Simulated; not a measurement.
How long does B2PLYP take for C5H11O2?

C5H11O2 (SMILES CC(=[OH+])OC(C)C) has 18 atoms, and is taken here with a charge of +1 and with spin multiplicity 1. A run at the B2PLYP/def2-TZVPP level needed 26 s, on 4 threads of an Arm Neoverse N1. Every run below took under a minute.

Neighbour distances: C–O 1.25 to 1.52 Å, C–C 1.48 to 1.50 Å, O–H 0.97 Å, C–H 1.09 Å. Single points, computed with an electronic-structure code. Settings: def2-TZVPP. Each one ran with 4 threads of an Arm Neoverse N1.

Method     Energy (hartree)  Wall time  Notes
LDA        −344.56855        4.5 s
PBE-D4     −347.07703        7.3 s
r²SCAN-D4  −347.30653        13 s
B3LYP-D4   −347.52383        10 s
PBE0-D4    −347.10523        10 s
ωB97M-V    −347.34503        28 s
B2PLYP     −347.21129        26 s       7 frozen orbitals

With matching settings and hardware, r²SCAN-D4 took about 1.9 times as long as PBE-D4, ωB97M-V about 3.8 times and B2PLYP about 3.6 times.

The B2PLYP run was launched with:
    dft run input.yaml --threads 4 --pin off --max-ram 10240MiB --backend cpu --events-out ev --progress --plain --runs-dir out

Times are wall-clock times, each measured once on a shared host, where other jobs can slow it. The program was a development build of December 2026, and later builds may differ in speed. Unless noted, its times include a search for a lower state from other starts. Results belong to these settings; their convergence is not shown here.
